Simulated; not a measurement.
# The cost of calculations on CH3ClFSi2

CH3ClFSi2 (SMILES F[SiH]1C[Si]1Cl) has 8 atoms, and is taken here as neutral and with spin multiplicity 2. A run at the r²SCAN-D4/def2-SVP level (97 basis functions) needed 3.9 s, on 2 threads of an Intel Xeon Platinum 8259CL (Cascade Lake).

Neighbour distances include: Si–Cl 2.08 Å, Si–Si 2.31 Å, Si–F 1.62 Å, Si–C 1.93 to 1.94 Å. Single points, run with an electronic-structure code. Settings: unrestricted. Each one ran with 2 threads of an Intel Xeon Platinum 8259CL (Cascade Lake).
- r²SCAN-D4 (def2-SVP, 97 functions; no search from other starts): 3.9 s; energy −1178.38421 hartree
- HF (STO-3G, 40 functions): 0.56 s; energy −1162.95526 hartree

No ratio is drawn from the two times, since the runs differ in settings.

The r²SCAN-D4/def2-SVP run was launched with `dft run input.yaml --threads 2 --pin off --max-ram 4350MiB --events-out events.jsonl --progress --plain --runs-dir runs`.

Each time is the wall time of a single run on a host shared with other jobs, which makes it rough. The program was a development build of December 2026, and later builds may differ in speed. Unless noted, its times include a search for a lower state from other starts. Results belong to these settings; their convergence is not shown here.
